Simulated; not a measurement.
# In2N2H8 at 2 levels of theory: results, times and hardware

In2N2H8 has 12 atoms, and is taken here as neutral and with spin multiplicity 1. A run at the r²SCAN-D4/def2-SVP level (120 basis functions) finished in 2.4 s, on 2 threads of an Arm Neoverse V1. Every run below took under ten seconds.

Neighbour distances: In–In 3.01 Å, In–N 2.08 Å, In–H 1.72 Å, N–H 1.01 to 1.02 Å. No bond of normal length joins In2NH5 and NH3, which come within 2.68 Å. Single points, run with an electronic-structure code. Each one ran with 2 threads of an Arm Neoverse V1.
- r²SCAN-D4 (def2-SVP, 120 functions; no search from other starts; core potential): 2.4 s; energy −494.55348 hartree, HOMO–LUMO gap 3.71 eV
- HF (STO-3G, 72 functions): 1.1 s; energy −11477.85709 hartree

No ratio is drawn from the two times, since the runs differ in settings.

The r²SCAN-D4/def2-SVP run was launched with `dft run input.yaml --threads 2 --pin off --max-ram 5220MiB --events-out events.jsonl --progress --plain --runs-dir runs`.

Times are wall-clock times, each measured once on a host shared with other jobs, which makes it rough. The times of the program are those of a development build of December 2026. Unless noted, its times include a search for a lower state from other starts. Results belong to these settings; their convergence is not shown here.
